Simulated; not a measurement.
What PBE and CCSD(T) cost for C3H7NOS

C3H7NOS (SMILES COC(S)=CN) has 13 atoms, and is taken here as neutral and with spin multiplicity 1. A run at the CCSD(T)/def2-TZVPP level (295 basis functions) finished in 4.2 s, on one NVIDIA H100 GPU and 2 threads of an AMD EPYC 7R13 (Zen 3). Every run below took under ten seconds.

Neighbour distances include: C–S 1.77 Å, C–O 1.37 to 1.41 Å, C–N 1.37 Å, C–C 1.34 Å. Single points, run with an electronic-structure code. Each run used one NVIDIA H100 GPU and 2 threads of an AMD EPYC 7R13 (Zen 3).

Method     Basis                       Energy (hartree)  Correlation energy (hartree)  HOMO–LUMO gap (eV)  Dipole (D)  Wall time  Notes
PBE-D4     def2-TZVPP (295 functions)  −646.31681        –                             4.02                1.63        3.1 s      also forces
r²SCAN-D4  def2-TZVPP (295 functions)  −646.61239        –                             4.45                1.66        3.1 s      also forces
B3LYP-D4   def2-TZVPP (295 functions)  −646.81554        –                             5.64                1.65        2.4 s      also forces
PBE0-D4    def2-TZVPP (295 functions)  −646.36021        –                             6.09                –           2.7 s
ωB97X-V    def2-TZVPP (295 functions)  −646.63695        –                             10.46               –           2.4 s
B2PLYP     def2-TZVPP (295 functions)  −646.44669        –                             –                   –           2.4 s      10 frozen orbitals
MP2        def2-QZVPP (565 functions)  −645.81608        −1.20433                      –                   –           3.6 s      10 frozen orbitals
CCSD(T)    def2-TZVPP (295 functions)  −645.80704        −1.21805                      –                   –           4.2 s      10 frozen orbitals

No ratio to PBE-D4/def2-TZVPP is drawn for the higher levels, because of different settings or a GPU on a shared host.

The CCSD(T)/def2-TZVPP run was launched with:
    dft run in.yaml --threads 2 --pin off --events-out ev --progress --plain --max-ram 22528MiB --backend cuda --devices 0, --max-vram 18GiB

Times are wall-clock times, each measured once on a shared host, where other jobs can slow it. Other jobs may have used the GPU too. The times of the program are those of a development build of December 2026. Unless noted, its times include a search for a lower state from other starts. The results hold for the settings shown, and need not be converged.
